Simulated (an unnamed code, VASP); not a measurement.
How long does r²SCAN take for Ca2OsH6?

The system is a crystal of composition Ca2OsH6. A relaxation of cell and atoms at the r²SCAN+rVV10 level (9 atoms, 8×8×8 k mesh) took 2.7 min in the unnamed code, on 4 threads of an Arm Neoverse V2.

Starting cell: 9 atoms, space group Amm2, edges of 3.338, 7.767 and 7.767 Å, angles of 26.4°, 90° and 90°, 9.94 Å³ per atom. Relaxation of cell and atoms, computed with the unnamed code. Settings: plane waves to 500 eV with PAW; an 8×8×8 k mesh; no spin polarisation. r²SCAN+rVV10 took 2.7 min on 4 threads of an Arm Neoverse V2. Result: relaxed volume 10.17 Å³/atom, no gap.

The cell is the same as at the start above. Single point with forces, stress and fields on a grid, computed with VASP 6.6.1. Settings: plane waves to 600 eV with PAW (Ca_sv, H, Os); a 6×8×8 k mesh; no spin polarisation; PBEsol. Result: no gap, pressure 0.5 GPa, largest force 0.055 eV/Å.

The r²SCAN+rVV10 run was launched with:
    dft run input.yaml --threads 4 --pin off --max-ram 4608MiB --backend cpu --events-out ev --progress --plain --runs-dir out

Times are wall-clock times, each measured once on a shared host, where other jobs can slow it. The times of the unnamed code are those of a development build of December 2026. The results hold for the settings shown, and need not be converged.
